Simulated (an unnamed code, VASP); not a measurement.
# Timings for WTe2: PBE, HSE06 and more

The system is a slab of composition WTe2. A run at the HSE06 level (3 atoms, 6×6×1 k mesh) took 76 s in the unnamed code, on 4 threads of an Arm Neoverse V1.

Cell: 3 atoms, edges of 3.560, 3.560 and 31.699 Å, angles of 90°, 90° and 120°. Single points with forces and stress, computed with the unnamed code. Settings: no spin polarisation.

| Method | Basis | k mesh | Gap (eV) | Largest force (eV/Å) | Wall time | Hardware | Notes |
| --- | --- | --- | --- | --- | --- | --- | --- |
| PBE | PAW, 420 eV | 6×6×1 | 1.02 | 0.302 | 2.2 s | 4 threads, Arm Neoverse V1 |  |
| r²SCAN | PAW, 500 eV | 12×12×1 | 1.11 | 0.001 | 21 s | 2 threads, AMD EPYC 7R13 (Zen 3) | also bands on a path and fields on a grid |
| HSE06 | PAW, 420 eV | 6×6×1 | 1.42 | 0.194 | 76 s | 4 threads, Arm Neoverse V1 |  |
| PBE0 | PAW, 420 eV | 6×6×1 | 2.05 | 0.184 | 28 s | 1 × NVIDIA H100 + 2 threads, AMD EPYC 7R13 (Zen 3) | also bands on a path |

At the same numerical settings on the same kind of machine, HSE06 took about 34 times as long as PBE. No ratio to PBE is drawn for r²SCAN or PBE0, since the runs differ in hardware and settings. The gap is 0.40 eV wider with HSE06 than with PBE.

The cell is the same as above. Single points with forces and stress, computed with VASP 6.6.1. Settings: a 6×6×1 k mesh; no spin polarisation.

| Method | Basis | Gap (eV) | Largest force (eV/Å) | Hardware | Notes |
| --- | --- | --- | --- | --- | --- |
| PBE | PAW (Te, W_sv), 400 eV | 1.01 | 0.322 | 1 MPI rank, Intel Xeon | also fields on a grid |
| r²SCAN | PAW (Te, W_sv), 440 eV | 1.11 | 0.031 | 1 MPI rank, Intel Xeon (Emerald Rapids) | also fields on a grid |
| HSE06 | PAW (Te, W_sv), 400 eV | 1.41 | 0.250 | 1 MPI rank, Intel Xeon |  |

From PBE to HSE06 the gap goes from 1.01 to 1.41 eV.

The starting cell is the same as above. Relaxation of the atoms and part of the cell, run with the unnamed code. Settings: plane waves to 420 eV with PAW; a 6×6×1 k mesh; no spin polarisation. HSE06 took 1.9 min on one NVIDIA H100 GPU and 2 threads of an AMD EPYC 7R13 (Zen 3). Result: gap 1.54 eV.

Another structure of this composition, at the start: 3 atoms, edges of 3.558, 3.558 and 31.699 Å, angles of 90°, 90° and 120°. Relaxations of the atoms and part of the cell, run with the unnamed code. Further output: fields on a grid. Settings: a 12×12×1 k mesh; no spin polarisation. Each one ran with one NVIDIA H100 GPU and 2 threads of an AMD EPYC 7R13 (Zen 3).

| Method | Basis | Gap (eV) | Wall time |
| --- | --- | --- | --- |
| PBEsol | PAW, 420 eV | 1.21 | 12 s |
| r²SCAN | PAW, 500 eV | 1.11 | 9.7 s |

No cost ratio is given, since the runs differ in settings.

The HSE06 (unnamed code, single point) run was launched with `dft run input.yaml --threads 4 --pin off --max-ram 4608MiB --backend cpu --events-out ev --progress --plain --runs-dir out`.

Each time is the wall time of a single run on a host shared with other jobs, which makes it rough. Other jobs may have used the GPU too. The unnamed code was a development build of December 2026, and later builds may differ in speed. Gaps lie between the cell's highest filled and lowest empty level on the k mesh. The results hold for the settings shown, and need not be converged.
